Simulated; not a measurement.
C24H18: results and run times by method

C24H18 (SMILES c1ccc(-c2cc(-c3ccccc3)cc(-c3ccccc3)c2)cc1) has 42 atoms, and is taken here as neutral and with spin multiplicity 1. A run at the RPA@PBE/def2-SVP level (426 basis functions) took 7.0 s, on one NVIDIA H100 GPU and 2 threads of an AMD EPYC 7R13 (Zen 3), building on an earlier run. Every run below took under a minute.

Neighbour distances: C–C 1.40 to 1.49 Å, C–H 1.10 Å. Single points, computed with an electronic-structure code. Settings: no search from other starts. Each run used one NVIDIA H100 GPU and 2 threads of an AMD EPYC 7R13 (Zen 3).

Method     Basis                      Energy (hartree)  Correlation energy (hartree)  HOMO–LUMO gap (eV)  Dipole (D)  Wall time  Notes
PBE-D4     def2-TZVP (852 functions)  −924.59227        –                             3.58                –           5.5 s      density fitting; started from an earlier run
r²SCAN-D4  def2-TZVP (852 functions)  −925.21719        –                             3.84                0.02        8.5 s      density fitting; started from an earlier run; also forces
HF         def2-TZVP (852 functions)  −919.64015        –                             10.15               –           4.5 s      density fitting; started from an earlier run
B3LYP-D4   6-31G (252 functions)      −925.30675        –                             5.08                –           3.9 s
PBE0-D4    def2-TZVP (852 functions)  −924.66869        –                             5.23                –           7.0 s      density fitting; started from an earlier run
ωB97M-V    def2-TZVP (852 functions)  −925.37268        –                             9.04                –           14 s       density fitting; started from an earlier run
MP2        def2-SVPD (624 functions)  −921.94600        −3.26029                      –                   –           25 s       24 frozen orbitals; density fitting; also forces
RPA@PBE    def2-SVP (426 functions)   −923.33899        −4.83041                      –                   –           7.0 s      24 frozen orbitals; started from an earlier run

No ratio to PBE-D4/def2-TZVP is drawn for the higher levels, because of different settings or a start from an earlier run.

The RPA@PBE/def2-SVP run was launched with:
    dft run in.yaml --threads 2 --pin off --events-out ev --progress --plain --max-ram 22528MiB --backend cuda --devices 0, --max-vram 18GiB

Each time is the wall time of a single run on a host shared with other jobs, which makes it rough. Other jobs may have used the GPU too. The program was a development build of December 2026, and later builds may differ in speed. The results hold for the settings shown, and need not be converged.
